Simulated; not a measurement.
The cost of calculations on KInSiH4OCl

KInSiH4OCl has 9 atoms, and is taken here with a charge of +1 and with spin multiplicity 1. A run at the r²SCAN-D4/def2-SVP level (120 basis functions) took 3.3 s, on 2 threads of an Arm Neoverse V2.

Neighbour distances include: K–In 3.71 Å, In–Cl 2.98 Å, In–O 2.13 Å, K–Cl 2.96 Å. Single points, run with an electronic-structure code. Each run used 2 threads of an Arm Neoverse V2.

Method     Basis                     Energy (hartree)  Wall time  Notes
r²SCAN-D4  def2-SVP (120 functions)  −1616.88557       3.3 s      no search from other starts; core potential
HF         STO-3G (67 functions)     −7092.34548       0.66 s

No cost ratio is given, since the runs differ in settings.

The r²SCAN-D4/def2-SVP run was launched with:
    dft run input.yaml --threads 2 --pin off --max-ram 4350MiB --events-out events.jsonl --progress --plain --runs-dir runs

Each time is the wall time of a single run on a shared host, where other jobs can slow it. The program was a development build of December 2026, and later builds may differ in speed. Unless noted, its times include a search for a lower state from other starts. The results hold for the settings shown, and need not be converged.
